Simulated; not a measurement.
# Timings for C2H4AlSi: HF and r²SCAN

C2H4AlSi has 8 atoms, and is taken here as neutral and with spin multiplicity 2. A run at the r²SCAN-D4/def2-SVP level (84 basis functions) finished in 5.1 s, on 2 threads of an Intel Xeon at 2.5 GHz (Skylake/Cascade Lake). Every run below took under ten seconds.

Neighbour distances include: Al–Si 2.46 Å, Si–C 1.85 Å, Al–C 2.06 Å, C–C 1.34 Å. Single points, computed with an electronic-structure code. Settings: unrestricted. Each one ran with 2 threads of an Intel Xeon at 2.5 GHz (Skylake/Cascade Lake).

| Method | Basis | Energy (hartree) | Wall time | Notes |
| --- | --- | --- | --- | --- |
| r²SCAN-D4 | def2-SVP (84 functions) | −610.07969 | 5.1 s | no search from other starts |
| HF | STO-3G (32 functions) | −601.58916 | 1.4 s |  |

No cost ratio is given, since the runs differ in settings. ⟨S²⟩ of the unrestricted determinant reaches 1.07, against 0.75 for a pure spin state.

The r²SCAN-D4/def2-SVP run was launched with `dft run input.yaml --threads 2 --pin off --max-ram 4350MiB --events-out events.jsonl --progress --plain --runs-dir runs`.

Times are wall-clock times, each measured once on a host shared with other jobs, which makes it rough. The program was a development build of December 2026, and later builds may differ in speed. Unless noted, its times include a search for a lower state from other starts. Results belong to these settings; their convergence is not shown here.
